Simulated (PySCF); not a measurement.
How long does PBE0 take for C8H16Si?

C8H16Si (SMILES C=C1CCCC(C[SiH3])C1) has 25 atoms, and is taken here as neutral and with spin multiplicity 1. An NMR calculation at the PBE0/pcSseg-1 level (240 basis functions) needed 68 s in PySCF, on 1 thread of an Arm Neoverse V2. Every run below took under five minutes.

Neighbour distances: Si–C 1.89 Å, C–C 1.34 to 1.54 Å, Si–H 1.50 Å, C–H 1.09 to 1.11 Å. NMR calculations, run with PySCF 2.14.0 (with in-house routines). Settings: pcSseg-1 (240 functions); density fitting. Each run used 1 thread of an Arm Neoverse V2.

Method  Mean C shielding (ppm)  Mean H shielding (ppm)  HOMO–LUMO gap (eV)  Wall time  Notes
KT2     123.8                   28.81                   5.33                72 s
PBE0    124.2                   28.95                   7.43                68 s       also field gradients and fields on a grid

No cost ratio is given, since the runs differ in settings.

Times are wall-clock times, each measured once on a shared host, where other jobs can slow it. Results belong to these settings; their convergence is not shown here.
